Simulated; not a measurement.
# MgO2 at 3 levels of theory: results, times and hardware

MgO2 has 3 atoms, and is taken here as neutral and with spin multiplicity 3, which need not be its ground state. A run at the PBE0-D4/def2-TZVPD level (115 basis functions) needed 5.5 s, on 4 threads of an Arm Neoverse V1.

Neighbour distances: Mg–O 1.84 Å. Single points, computed with an electronic-structure code. Settings: def2-TZVPD (115 functions); unrestricted; no search from other starts. Each run used 4 threads of an Arm Neoverse V1.
- PBE-D4 (started from an earlier run): 3.7 s; energy −350.20387 hartree
- r²SCAN-D4 (started from an earlier run): 7.0 s; energy −350.39174 hartree
- PBE0-D4: 5.5 s; energy −350.22238 hartree

No ratio to PBE-D4 is drawn for r²SCAN-D4 or PBE0-D4, because of different settings or a start from an earlier run.

The PBE0-D4 run was launched with `dft run in.yaml --threads 4 --pin off --events-out ev --progress --plain --max-ram 3916MiB`.

Times are wall-clock times, each measured once on a shared host, where other jobs can slow it. The program was a development build of December 2026, and later builds may differ in speed. Results belong to these settings; their convergence is not shown here.
